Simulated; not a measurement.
# C34H30Se6Si2 at 2 levels of theory: results, times and hardware

C34H30Se6Si2 has 72 atoms, and is taken here with a charge of −1 and with spin multiplicity 2. A run at the PBE0-D4/def2-SVP level (854 basis functions) needed 18 s, on one NVIDIA H100 GPU and 4 threads of an AMD EPYC 7R13 (Zen 3). Every run below took under a minute.

Neighbour distances: C–Se 1.89 to 1.90 Å, Si–C 1.85 to 1.89 Å, C–C 1.24 to 1.44 Å, C–H 1.10 to 1.11 Å. Single points, run with an electronic-structure code. Settings: def2-SVP (854 functions); unrestricted; no search from other starts; density fitting. Hardware for each run: one NVIDIA H100 GPU and 4 threads of an AMD EPYC 7R13 (Zen 3).

| Method | Energy (hartree) | Wall time | Notes |
| --- | --- | --- | --- |
| PBE-D4 | −16295.12132 | 8.0 s | started from an earlier run |
| PBE0-D4 | −16295.71987 | 18 s |  |

No cost ratio is given, since the runs differ in settings.

The PBE0-D4 run was launched with `dft run in.yaml --threads 4 --pin off --events-out ev --progress --plain --max-ram 41984MiB --backend cuda --devices 0, --max-vram 37GiB`.

Each time is the wall time of a single run on a host shared with other jobs, which makes it rough. Other jobs may have used the GPU too. The times of the program are those of a development build of December 2026. The results hold for the settings shown, and need not be converged.
